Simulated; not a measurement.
# How long does CCSD(T) take for CHNS?

CHNS (SMILES N#CS) has 4 atoms, and is taken here as neutral and with spin multiplicity 1. A geometry optimisation at the CCSD(T)/cc-pV(T+d)Z level (113 basis functions) took 2.1 min, on 8 threads of an Arm Neoverse V1. Every run below took under five minutes.

Neighbour distances at the start: C–S 1.70 Å, C–N 1.16 Å, S–H 1.34 Å. Geometry optimisations, computed with an electronic-structure code. Settings: cc-pV(T+d)Z (113 functions).

| Method | Energy (hartree) | Correlation energy (hartree) | Dipole (D) | Wall time | Hardware | Notes |
| --- | --- | --- | --- | --- | --- | --- |
| LDA | −489.50595 | – | 3.55 | 4.4 s | 4 threads, Arm Neoverse N1 |  |
| PBE | −491.39334 | – | 3.44 | 6.5 s | 4 threads, Arm Neoverse N1 |  |
| r²SCAN | −491.59141 | – | 3.52 | 8.1 s | 4 threads, Arm Neoverse N1 |  |
| HF | −490.46065 | – | 3.58 | 6.5 s | 4 threads, Arm Neoverse N1 |  |
| B3LYP | −491.69108 | – | 3.49 | 8.2 s | 4 threads, Arm Neoverse N1 |  |
| PBE0 | −491.42116 | – | 3.48 | 9.0 s | 4 threads, Arm Neoverse N1 |  |
| B2PLYP | −491.47870 | – | – | 13 s | 4 threads, Arm Neoverse V1 | 7 frozen orbitals |
| MP2 | −490.97323 | −0.51784 | – | 6.1 s | 4 threads, Arm Neoverse V1 | 7 frozen orbitals |
| CCSD(T) | −491.01675 | −0.55976 | – | 2.1 min | 8 threads, Arm Neoverse V1 | 7 frozen orbitals |

No ratio to PBE is drawn for the higher levels, because of different hardware or settings or possibly different numbers of steps. Some correlated runs don't start from the lowest Hartree–Fock determinant.

The CCSD(T) run was launched with `dft run input.yaml --threads 8 --pin off --max-ram 16384MiB --backend cpu --events-out ev --progress --plain --runs-dir out`.

Each time is the wall time of a single run on a shared host, where other jobs can slow it. The times of the program are those of a development build of December 2026. Unless noted, its times include a search for a lower state from other starts. The results hold for the settings shown, and need not be converged.
